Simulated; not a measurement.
# The cost of calculations on K4S2

K4S2 has 6 atoms, and is taken here as neutral and with spin multiplicity 1. A run at the CCSD(T)/def2-TZVP level (206 basis functions) finished in 34 s, on 4 threads of an Intel Xeon 6975P-C (Granite Rapids), building on an earlier run. Every run below took under a minute.

Neighbour distances: K–K 3.75 Å, K–S 2.78 to 3.08 Å. Single points, computed with an electronic-structure code. Settings: def2-TZVP (206 functions); no search from other starts; started from an earlier run. Each one ran with 4 threads of an Intel Xeon 6975P-C (Granite Rapids).

| Method | Energy (hartree) | Correlation energy (hartree) | HOMO–LUMO gap (eV) | Dipole (D) | Wall time | Notes |
| --- | --- | --- | --- | --- | --- | --- |
| PBE-D4 | −3195.08096 | – | 0.61 | 12.14 | 2.4 s | also forces |
| r²SCAN-D4 | −3196.09420 | – | 0.79 | – | 4.5 s |  |
| HF | −3191.86678 | – | 4.68 | – | 2.1 s |  |
| B3LYP-D4 | −3196.38771 | – | 1.29 | – | 3.3 s |  |
| PBE0-D4 | −3195.33139 | – | 1.61 | – | 4.0 s |  |
| r²SCAN0-D4 | −3196.08852 | – | 1.87 | – | 6.5 s |  |
| RPA@PBE | −3193.43158 | −1.62163 | – | – | 4.5 s | 30 frozen orbitals |
| CCSD(T) | −3192.99579 | −1.12897 | – | – | 34 s | 30 frozen orbitals |

No ratio to PBE-D4 is drawn for the higher levels, since the runs differ in settings.

The CCSD(T) run was launched with `dft run in.yaml --threads 4 --pin off --events-out ev --progress --plain --max-ram 4787MiB`.

Each time is the wall time of a single run on a host shared with other jobs, which makes it rough. The times of the program are those of a development build of December 2026. Results belong to these settings; their convergence is not shown here.
